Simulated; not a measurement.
B6N at 2 levels of theory: results, times and hardware

The system is a crystal of composition B6N. A run at the r²SCAN level (14 atoms, 6×6×6 k mesh) finished in 39 s, on 1 thread of an Intel Xeon at 2.5 GHz (Skylake/Cascade Lake).

Cell: 14 atoms, space group R-3m, edges of 5.147 Å, angles of 63.8°, 7.47 Å³ per atom. Single points with forces and stress, computed with an electronic-structure code. Settings: a 6×6×6 k mesh; no spin polarisation. Each one ran with 1 thread of an Intel Xeon at 2.5 GHz (Skylake/Cascade Lake).

Method  Basis        Gap (eV)  Pressure (GPa)  Largest force (eV/Å)  Wall time
PBE     PAW, 420 eV  none      0.0             0.029                 16 s
r²SCAN  PAW, 500 eV  none      −2.1            0.136                 39 s

No cost ratio is given, since the runs differ in settings.

The r²SCAN run was launched with:
    dft run input.yaml --threads 1 --pin off --max-ram 2560MiB --backend cpu --events-out ev --progress --plain --runs-dir out

Times are wall-clock times, each measured once on a host shared with other jobs, which makes it rough. The times of the program are those of a development build of December 2026. The results hold for the settings shown, and need not be converged.
